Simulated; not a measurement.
# Si215P at 4 levels of theory: results, times and hardware

The system is a supercell of composition Si215P with a charge of +1 per cell. A run at the HSE06 level (216 atoms, 1×1×1 k mesh) needed 7.4 min, on one NVIDIA H100 GPU and 4 threads of an AMD EPYC 7R13 (Zen 3). Every run below took under ten minutes.

Cell: 216 atoms, edges of 16.298 Å, angles of 90°, 20.04 Å³ per atom. Single points with forces, populations and analysis of states, computed with an electronic-structure code. Settings: no spin polarisation. Each one ran with one NVIDIA H100 GPU and 4 threads of an AMD EPYC 7R13 (Zen 3).
- PBE (plane waves to 420 eV with PAW; 1×1×1 shifted mesh; symmetry off): 21 s; gap 0.88 eV, largest force 0.027 eV/Å
- PBEsol (plane waves to 420 eV with PAW; 1×1×1 mesh): 18 s; gap 0.50 eV, largest force 0.021 eV/Å
- r²SCAN (plane waves to 500 eV with PAW; 1×1×1 shifted mesh; symmetry off): 34 s; gap 1.08 eV, largest force 0.020 eV/Å
- HSE06 (plane waves to 420 eV with PAW; 1×1×1 mesh): 7.4 min; gap 1.18 eV, largest force 0.025 eV/Å

No ratio to PBE is drawn for r²SCAN or HSE06, since the runs differ in settings. From PBEsol to HSE06 the gap goes from 0.50 to 1.18 eV.

The HSE06 run was launched with `dft run in.yaml --threads 4 --pin off --max-ram 42750MiB --runs-dir r --events-out ev --progress --plain --backend cuda --devices 0, --max-vram 37GiB`.

Times are wall-clock times, each measured once on a shared host, where other jobs can slow it. Other jobs may have used the GPU too. The times of the program are those of a development build of December 2026. Gaps lie between the cell's highest filled and lowest empty level on the k mesh. Results belong to these settings; their convergence is not shown here.
